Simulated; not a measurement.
What PBE and CCSD(T) cost for TiGeH8O4

TiGeH8O4 has 14 atoms, and is taken here as neutral and with spin multiplicity 1. A run at the CCSD(T)/def2-TZVPP level (348 basis functions) finished in 24 s, on one NVIDIA H100 GPU and 4 threads of an AMD EPYC 7R13 (Zen 3). Every run below took under a minute.

Neighbour distances include: Ge–O 1.83 Å, Ti–O 1.78 to 2.22 Å, Ge–H 1.52 to 1.54 Å, Ti–H 1.72 Å. The geometry need not be a minimum. Single points, run with an electronic-structure code.

Method     Basis                       Energy (hartree)  Correlation energy (hartree)  HOMO–LUMO gap (eV)  Wall time  Hardware                                            Notes
BLYP-D4    def2-TZVPP (348 functions)  −3232.56403       –                             –                   4.4 s      1 × NVIDIA H100 + 4 threads, AMD EPYC 7R13 (Zen 3)
PBE-D4     def2-TZVPP (348 functions)  −3231.65704       –                             –                   4.5 s      1 × NVIDIA H100 + 4 threads, AMD EPYC 7R13 (Zen 3)
B97M-V     def2-TZVPP (348 functions)  −3231.81495       –                             –                   5.0 s      1 × NVIDIA H100 + 4 threads, AMD EPYC 7R13 (Zen 3)
r²SCAN-D4  def2-TZVPP (348 functions)  −3232.32735       –                             –                   5.5 s      1 × NVIDIA H100 + 4 threads, AMD EPYC 7R13 (Zen 3)
HF         STO-3G (64 functions)       −3191.86107       –                             –                   0.50 s     4 threads, AMD EPYC 7R13 (Zen 3)
B3LYP-D4   def2-TZVPP (348 functions)  −3232.59007       –                             –                   3.8 s      1 × NVIDIA H100 + 4 threads, AMD EPYC 7R13 (Zen 3)
PBE0-D4    def2-TZVPP (348 functions)  −3231.71044       –                             6.46                3.2 s      1 × NVIDIA H100 + 4 threads, AMD EPYC 7R13 (Zen 3)
ωB97M-V    def2-TZVPP (348 functions)  −3232.21240       –                             –                   6.5 s      1 × NVIDIA H100 + 4 threads, AMD EPYC 7R13 (Zen 3)
PBE-QIDH   def2-TZVPP (348 functions)  −3231.22342       –                             –                   5.5 s      1 × NVIDIA H100 + 4 threads, AMD EPYC 7R13 (Zen 3)  18 frozen orbitals
MP2        def2-QZVPP (650 functions)  −3230.32654       −2.07254                      –                   13 s       1 × NVIDIA H100 + 4 threads, AMD EPYC 7R13 (Zen 3)  18 frozen orbitals
RPA@PBE    def2-TZVPP (348 functions)  −3230.66649       −2.63710                      –                   8.5 s      1 × NVIDIA H100 + 4 threads, AMD EPYC 7R13 (Zen 3)  18 frozen orbitals
CCSD(T)    def2-TZVPP (348 functions)  −3229.96946       −1.78718                      –                   24 s       1 × NVIDIA H100 + 4 threads, AMD EPYC 7R13 (Zen 3)  18 frozen orbitals

No ratio to PBE-D4/def2-TZVPP is drawn for the higher levels, because of different settings or a GPU on a shared host.

The CCSD(T)/def2-TZVPP run was launched with:
    dft run in.yaml --threads 4 --pin off --events-out ev --progress --plain --max-ram 66560MiB --backend cuda --devices 0, --max-vram 37GiB

Times are wall-clock times, each measured once on a host shared with other jobs, which makes it rough. Other jobs may have used the GPU too. The program was a development build of December 2026, and later builds may differ in speed. Unless noted, its times include a search for a lower state from other starts. Results belong to these settings; their convergence is not shown here.
